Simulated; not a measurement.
What PBE and r²SCAN cost for MgAg2Zn

The system is a crystal of composition MgAg2Zn. A relaxation of cell and atoms at the r²SCAN level (4 atoms, 12×12×12 k mesh) needed 2.2 min, on 1 thread of an Arm Neoverse V2.

Starting cell: 4 atoms, space group Fm-3m, edges of 4.598 Å, angles of 60°, 17.18 Å³ per atom. Relaxations of cell and atoms, run with an electronic-structure code. Settings: a 12×12×12 k mesh; no spin polarisation.

Method  Basis        Relaxed volume (Å³/atom)  Gap (eV)  Wall time  Hardware
PBE     PAW, 420 eV  17.14                     none      33 s       1 thread, Arm Neoverse V1
r²SCAN  PAW, 500 eV  16.54                     none      2.2 min    1 thread, Arm Neoverse V2

No ratio is drawn from the two times, since the runs differ in hardware and settings.

The r²SCAN run was launched with:
    dft run input.yaml --threads 1 --pin off --max-ram 2560MiB --backend cpu --events-out ev --progress --plain --runs-dir out

Each time is the wall time of a single run on a shared host, where other jobs can slow it. The times of the program are those of a development build of December 2026. The results hold for the settings shown, and need not be converged.
